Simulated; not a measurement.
# How long does CCSD(T) take for Au4H4?

Au4H4 has 8 atoms, and is taken here as neutral and with spin multiplicity 1. A run at the CCSD(T)/def2-SVP level (148 basis functions) took 3.2 min, on 4 threads of an Arm Neoverse V1, building on an earlier run. Every run below took under five minutes.

Neighbour distances: Au–Au 2.71 Å, Au–H 1.79 to 1.80 Å. Single points, run with an electronic-structure code. Settings: no search from other starts; core potential; started from an earlier run. Each one ran with 4 threads of an Arm Neoverse V1.

| Method | Basis | Energy (hartree) | Correlation energy (hartree) | HOMO–LUMO gap (eV) | Wall time | Notes |
| --- | --- | --- | --- | --- | --- | --- |
| PBE-D4 | def2-TZVP (184 functions) | −545.61825 | – | 2.63 | 3.5 s | also forces |
| revPBE-D4 | def2-TZVP (184 functions) | −545.80939 | – | 2.65 | 3.0 s |  |
| r²SCAN-D4 | def2-TZVP (184 functions) | −545.68996 | – | 2.93 | 6.5 s |  |
| HSE06-D4 | def2-TZVP (184 functions) | −545.42785 | – | 3.82 | 4.3 s |  |
| PBE0-D4 | def2-TZVP (184 functions) | −545.43106 | – | 4.57 | 3.9 s |  |
| ωB97M-V | def2-TZVP (184 functions) | −545.07697 | – | 8.57 | 17 s |  |
| PBE-QIDH | def2-TZVP (184 functions) | −544.66709 | – | – | 8.0 s | no frozen orbitals |
| MP2 | def2-TZVP (184 functions) | −543.36113 | −1.81662 | – | 3.4 s | no frozen orbitals |
| RPA@PBE | def2-TZVP (184 functions) | −543.76603 | −2.32584 | – | 9.0 s | no frozen orbitals |
| CCSD(T) | def2-SVP (148 functions) | −542.99350 | −1.48817 | – | 3.2 min | no frozen orbitals |

No ratio to PBE-D4/def2-TZVP is drawn for the higher levels, since the runs differ in settings.

The CCSD(T)/def2-SVP run was launched with `dft run in.yaml --threads 4 --pin off --events-out ev --progress --plain --max-ram 3916MiB`.

Each time is the wall time of a single run on a host shared with other jobs, which makes it rough. The times of the program are those of a development build of December 2026. The results hold for the settings shown, and need not be converged.
